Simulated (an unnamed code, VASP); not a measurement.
# Cu11 at 2 levels of theory: results, times and hardware

The system is an interface cell of composition Cu11. A relaxation of the atoms and part of the cell at the r²SCAN+rVV10 level (11 atoms, 27×27×4 k mesh) needed 4.7 min in the unnamed code, on 4 threads of an Intel Xeon 6975P-C (Granite Rapids).

Starting cell: 11 atoms, edges of 2.520, 2.520 and 22.632 Å, angles of 90°, 90° and 120°. Relaxation of the atoms and part of the cell, computed with the unnamed code. Settings: plane waves to 500 eV with PAW (an earlier set); a 27×27×4 k mesh; no spin polarisation. r²SCAN+rVV10 took 4.7 min on 4 threads of an Intel Xeon 6975P-C (Granite Rapids). Result: no gap.

Another structure of this composition: 11 atoms, edges of 2.520, 2.520 and 22.673 Å, angles of 90°, 90° and 120°. Single point with forces and stress, run with VASP 6.6.1. Settings: plane waves to 520 eV with PAW (Cu); a 21×21×4 k mesh; no spin polarisation; PBEsol. Result: no gap.

The r²SCAN+rVV10 run was launched with `dft run input.yaml --threads 4 --pin off --max-ram 10240MiB --backend cpu --events-out ev --progress --plain --runs-dir out`.

Times are wall-clock times, each measured once on a shared host, where other jobs can slow it. The times of the unnamed code are those of a development build of December 2026. The results hold for the settings shown, and need not be converged.
